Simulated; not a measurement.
# C7H6N2: results and run times by method

C7H6N2 (SMILES Cc1cccnc1C#N) has 15 atoms, and is taken here as neutral and with spin multiplicity 1. A run at the CCSD(T)/def2-SVP level (156 basis functions) finished in 58 s, on 4 threads of an Arm Neoverse V1. Every run below took under a minute.

Neighbour distances: C–N 1.16 to 1.33 Å, C–C 1.39 to 1.50 Å, C–H 1.09 to 1.10 Å. Single points, run with an electronic-structure code. Hardware for each run: 4 threads of an Arm Neoverse V1.

| Method | Basis | Energy (hartree) | Correlation energy (hartree) | Wall time | Notes |
| --- | --- | --- | --- | --- | --- |
| MP2 | def2-TZVPP (363 functions) | −379.07771 | −1.48318 | 15 s | 9 frozen orbitals |
| CCSD(T) | def2-SVP (156 functions) | −378.49354 | −1.31922 | 58 s | 9 frozen orbitals |

No cost ratio is given, since the runs differ in settings.

Another geometry was used too. Neighbour distances: C–N 1.15 to 1.33 Å, C–C 1.38 to 1.49 Å, C–H 1.08 to 1.09 Å. Single point, run with an electronic-structure code. Settings: def2-SVP (156 functions); no search from other starts. r²SCAN-D4 took 2.5 s on 4 threads of an Arm Neoverse V1. Result: energy −379.34173 hartree.

The CCSD(T)/def2-SVP run was launched with `dft run input.yaml --threads 4 --pin off --max-ram 7830MiB --events-out events.jsonl --progress --plain --runs-dir runs`.

Each time is the wall time of a single run on a host shared with other jobs, which makes it rough. The times of the program are those of a development build of December 2026. Unless noted, its times include a search for a lower state from other starts. Results belong to these settings; their convergence is not shown here.
